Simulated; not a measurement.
MnSn at 2 levels of theory: results, times and hardware

The system is a crystal of composition MnSn. A run at the r²SCAN level (2 atoms, 14×14×10 k mesh) finished in 28 s, on 1 thread of an Arm Neoverse V1. Every run below took under a minute.

Cell: 2 atoms, space group P4/mmm, edges of 3.078, 3.078 and 3.969 Å, angles of 90°, 18.80 Å³ per atom. Single points with forces and stress, run with an electronic-structure code. Settings: a 14×14×10 k mesh; no spin polarisation. Hardware for each run: 1 thread of an Arm Neoverse V1.

Method  Basis        Gap (eV)  Pressure (GPa)  Wall time  Notes
PBE     PAW, 420 eV  none      −14.2           11 s       also fields on a grid
r²SCAN  PAW, 500 eV  none      −17.5           28 s

No ratio is drawn from the two times, since the runs differ in settings.

The r²SCAN run was launched with:
    dft run input.yaml --threads 1 --pin off --max-ram 2560MiB --backend cpu --events-out ev --progress --plain --runs-dir out

Times are wall-clock times, each measured once on a shared host, where other jobs can slow it. The program was a development build of December 2026, and later builds may differ in speed. The results hold for the settings shown, and need not be converged.
